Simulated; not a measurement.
# C6H3FSSe at 3 levels of theory: results, times and hardware

C6H3FSSe (SMILES Fc1csc2cc[se]c12) has 12 atoms, and is taken here as neutral and with spin multiplicity 1. A run at the CCSD(T)/def2-SVP level (163 basis functions) needed 19 s, on 4 threads of an Intel Xeon 6975P-C (Granite Rapids). Every run below took under a minute.

Neighbour distances include: C–Se 1.88 to 1.89 Å, C–S 1.74 to 1.75 Å, C–F 1.34 Å, C–C 1.38 to 1.43 Å. Single points, run with an electronic-structure code. Each one ran with 4 threads of an Intel Xeon 6975P-C (Granite Rapids).

| Method | Basis | Energy (hartree) | Correlation energy (hartree) | Wall time | Notes |
| --- | --- | --- | --- | --- | --- |
| MP2 | def2-TZVPP (349 functions) | −3127.48672 | −1.63276 | 9.3 s | 21 frozen orbitals |
| CCSD(T) | def2-SVP (163 functions) | −3126.44578 | −1.40980 | 19 s | 21 frozen orbitals |

No ratio is drawn from the two times, since the runs differ in settings.

Another geometry was used too. Neighbour distances include: C–Se 1.86 to 1.87 Å, C–S 1.73 Å, C–F 1.34 Å, C–C 1.36 to 1.41 Å. Single point, computed with an electronic-structure code. Settings: def2-SVP (163 functions); no search from other starts. r²SCAN-D4 took 1.3 s on 4 threads of an Intel Xeon 6975P-C (Granite Rapids). Result: energy −3129.14284 hartree.

The CCSD(T)/def2-SVP run was launched with `dft run input.yaml --threads 4 --pin off --max-ram 7830MiB --events-out events.jsonl --progress --plain --runs-dir runs`.

Each time is the wall time of a single run on a host shared with other jobs, which makes it rough. The program was a development build of December 2026, and later builds may differ in speed. Unless noted, its times include a search for a lower state from other starts. Results belong to these settings; their convergence is not shown here.
